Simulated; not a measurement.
# The cost of calculations on SnGeSiH2F

SnGeSiH2F has 6 atoms, and is taken here with a charge of +1 and with spin multiplicity 1. A run at the r²SCAN-D4/def2-SVP level (100 basis functions) needed 3.3 s, on 1 thread of an Intel Xeon Platinum 8375C (Ice Lake). Every run below took under ten seconds.

Neighbour distances: Sn–Ge 2.89 Å, Sn–Si 2.63 Å, Ge–F 1.79 Å, Si–H 1.54 Å. No bond of normal length joins SnGeSiHF and H, which come within 2.12 Å. Single points, computed with an electronic-structure code. Hardware for each run: 1 thread of an Intel Xeon Platinum 8375C (Ice Lake).

| Method | Basis | Energy (hartree) | HOMO–LUMO gap (eV) | Wall time | Notes |
| --- | --- | --- | --- | --- | --- |
| r²SCAN-D4 | def2-SVP (100 functions) | −2681.09365 | 1.35 | 3.3 s | no search from other starts; core potential |
| HF | STO-3G (61 functions) | −8399.54964 | – | 1.8 s |  |

No ratio is drawn from the two times, since the runs differ in settings.

The r²SCAN-D4/def2-SVP run was launched with `dft run input.yaml --threads 1 --pin off --max-ram 2610MiB --events-out events.jsonl --progress --plain --runs-dir runs`.

Each time is the wall time of a single run on a host shared with other jobs, which makes it rough. The times of the program are those of a development build of December 2026. Unless noted, its times include a search for a lower state from other starts. Results belong to these settings; their convergence is not shown here.
